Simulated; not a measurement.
# What PBE and HSE06 cost for LaTi7O16

The system is a supercell of composition LaTi7O16 with a charge of −1 per cell. A run at the HSE06 level (24 atoms, 1×1×1 shifted k mesh) finished in 19 s, on 8 threads of an Arm Neoverse V2, building on an earlier run. Every run below took under a minute.

Cell: 24 atoms, edges of 7.597, 7.597 and 5.545 Å, angles of 110°, 110° and 90°, 11.67 Å³ per atom. Single points with forces, computed with an electronic-structure code. Settings: a 1×1×1 shifted k mesh; no spin polarisation. Each run used 8 threads of an Arm Neoverse V2.

| Method | Basis | Gap (eV) | Largest force (eV/Å) | Wall time | Notes |
| --- | --- | --- | --- | --- | --- |
| PBE | PAW (an earlier set), 550 eV | 2.90 | 0.020 | 2.4 s |  |
| r²SCAN | PAW (an earlier set), 500 eV | 3.24 | 0.288 | 3.8 s |  |
| HSE06 | PAW (an earlier set), 420 eV | 4.47 | 0.524 | 19 s | started from an earlier run; also populations and analysis of states |

No ratio to PBE is drawn for r²SCAN or HSE06, since the runs differ in settings.

The HSE06 run was launched with `dft run input.yaml --threads 8 --pin off --max-ram 19783MiB --backend cpu --events-out ev --progress --plain --runs-dir out`.

Each time is the wall time of a single run on a host shared with other jobs, which makes it rough. The program was a development build of December 2026, and later builds may differ in speed. Gaps lie between the cell's highest filled and lowest empty level on the k mesh. The 1×1×1 mesh is coarse, and a denser one would cost more. The results hold for the settings shown, and need not be converged.
